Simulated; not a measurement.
# Sn16Se15F: results and run times by method

The system is a supercell of composition Sn16Se15F. A run at the HSE06 level (32 atoms, 1×1×1 shifted k mesh) finished in 65 s, on one NVIDIA H100 GPU and 2 threads of an AMD EPYC 7R13 (Zen 3), building on an earlier run. Every run below took under five minutes.

Cell: 32 atoms, edges of 11.812, 8.416 and 9.117 Å, angles of 90°, 28.32 Å³ per atom. Single points with forces, run with an electronic-structure code. Settings: a 1×1×1 shifted k mesh; spin-polarised; total moment held. Each run used one NVIDIA H100 GPU and 2 threads of an AMD EPYC 7R13 (Zen 3).
- PBE (plane waves to 550 eV with PAW (an earlier set)): 9.8 s; gap 0.20 eV, largest force 0.030 eV/Å, net moment 1.00 μB
- r²SCAN (plane waves to 500 eV with PAW (an earlier set)): 17 s; gap 0.38 eV, largest force 0.372 eV/Å, net moment 1.00 μB
- HSE06 (plane waves to 420 eV with PAW (an earlier set); started from an earlier run; also populations, field gradients and analysis of states): 65 s; gap 0.61 eV, largest force 0.323 eV/Å, net moment 1.00 μB

No ratio to PBE is drawn for r²SCAN or HSE06, since the runs differ in settings. At one k point in this cell, the results of HSE06 may be off.

Times are wall-clock times, each measured once on a shared host, where other jobs can slow it. Other jobs may have used the GPU too. The times of the program are those of a development build of December 2026. With spin, its times can include a search for a lower state. Gaps lie between the cell's highest filled and lowest empty level on the k mesh. The 1×1×1 mesh is coarse, and a denser one would cost more. Results belong to these settings; their convergence is not shown here.
